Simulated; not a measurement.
# The cost of calculations on C2H2Mg

C2H2Mg has 5 atoms, and is taken here as neutral and with spin multiplicity 1. A run at the CCSD(T)/def2-TZVPP level (122 basis functions) needed 3.8 s, on 2 threads of an Arm Neoverse V2. Every run below took under ten seconds.

Neighbour distances: C–C 1.20 Å, C–H 1.06 Å. No bond of normal length joins C2H2 and Mg, which come within 3.92 Å. Single points, computed with an electronic-structure code. Settings: def2-TZVPP (122 functions). Each one ran with 2 threads of an Arm Neoverse V2.

| Method | Energy (hartree) | Correlation energy (hartree) | HOMO–LUMO gap (eV) | Wall time | Notes |
| --- | --- | --- | --- | --- | --- |
| PBE-D4 | −277.19847 | – | – | 0.80 s |  |
| r²SCAN-D4 | −277.34131 | – | – | 1.6 s |  |
| B3LYP-D4 | −277.46093 | – | – | 1.0 s |  |
| PBE0-D4 | −277.22073 | – | 4.52 | 0.95 s |  |
| ωB97M-V | −277.38548 | – | – | 3.1 s |  |
| CCSD(T) | −276.99761 | −0.54072 | – | 3.8 s | 3 frozen orbitals |

With matching settings and hardware, ωB97M-V took about 1.9 times as long as r²SCAN-D4, and CCSD(T) about 2.3 times. No ratio to r²SCAN-D4 is drawn for PBE0-D4, because of a very short run.

The CCSD(T) run was launched with `dft run in.yaml --threads 2 --pin off --events-out ev --progress --plain --max-ram 4352MiB`.

Each time is the wall time of a single run on a host shared with other jobs, which makes it rough. The times of the program are those of a development build of December 2026. Unless noted, its times include a search for a lower state from other starts. The results hold for the settings shown, and need not be converged.
